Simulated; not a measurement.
# C5H6OS: results and run times by method

C5H6OS (SMILES Cc1cscc1O) has 13 atoms, and is taken here as neutral and with spin multiplicity 3, which need not be its ground state. A run at the PBE0/def2-SVPD level (198 basis functions) needed 15 s, on 2 threads of an Arm Neoverse V2. Every run below took under a minute.

Neighbour distances include: C–S 1.73 Å, C–O 1.36 Å, C–C 1.37 to 1.50 Å, O–H 0.97 Å. Single point, computed with an electronic-structure code. Settings: def2-SVPD (198 functions); unrestricted. PBE0 took 15 s on 2 threads of an Arm Neoverse V2. Result: energy −666.66793 hartree.

Another geometry was used too. Neighbour distances include: C–S 1.72 Å, C–O 1.36 Å, C–C 1.36 to 1.50 Å, O–H 0.96 Å. Single point, run with an electronic-structure code. Settings: def2-SVP (132 functions); unrestricted; no search from other starts. r²SCAN-D4 took 5.7 s on 2 threads of an Arm Neoverse V2. Result: energy −666.91223 hartree.

The PBE0/def2-SVPD run was launched with `dft run input.yaml --threads 2 --pin off --max-ram 5220MiB --events-out events.jsonl --progress --plain --runs-dir runs`.

Times are wall-clock times, each measured once on a host shared with other jobs, which makes it rough. The times of the program are those of a development build of December 2026. Unless noted, its times include a search for a lower state from other starts. Results belong to these settings; their convergence is not shown here.
